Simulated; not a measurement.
# How long does r²SCAN take for CHClFLi?

CHClFLi has 5 atoms, and is taken here as neutral and with spin multiplicity 1. A run at the r²SCAN-D4/def2-SVP level (60 basis functions) took 2.7 s, on 1 thread of an Intel Xeon at 2.5 GHz (Skylake/Cascade Lake). Every run below took under ten seconds.

Neighbour distances include: C–Cl 1.81 Å, Li–Cl 2.28 Å, C–F 1.51 Å, Li–F 1.76 Å. Single points, computed with an electronic-structure code. Each one ran with 1 thread of an Intel Xeon at 2.5 GHz (Skylake/Cascade Lake).

| Method | Basis | Energy (hartree) | Wall time | Notes |
| --- | --- | --- | --- | --- |
| r²SCAN-D4 | def2-SVP (60 functions) | −605.88081 | 2.7 s | no search from other starts |
| HF | STO-3G (25 functions) | −597.91098 | 0.35 s |  |

No cost ratio is given, since the runs differ in settings.

The r²SCAN-D4/def2-SVP run was launched with `dft run input.yaml --threads 1 --pin off --max-ram 2610MiB --events-out events.jsonl --progress --plain --runs-dir runs`.

Times are wall-clock times, each measured once on a shared host, where other jobs can slow it. The times of the program are those of a development build of December 2026. Unless noted, its times include a search for a lower state from other starts. Results belong to these settings; their convergence is not shown here.
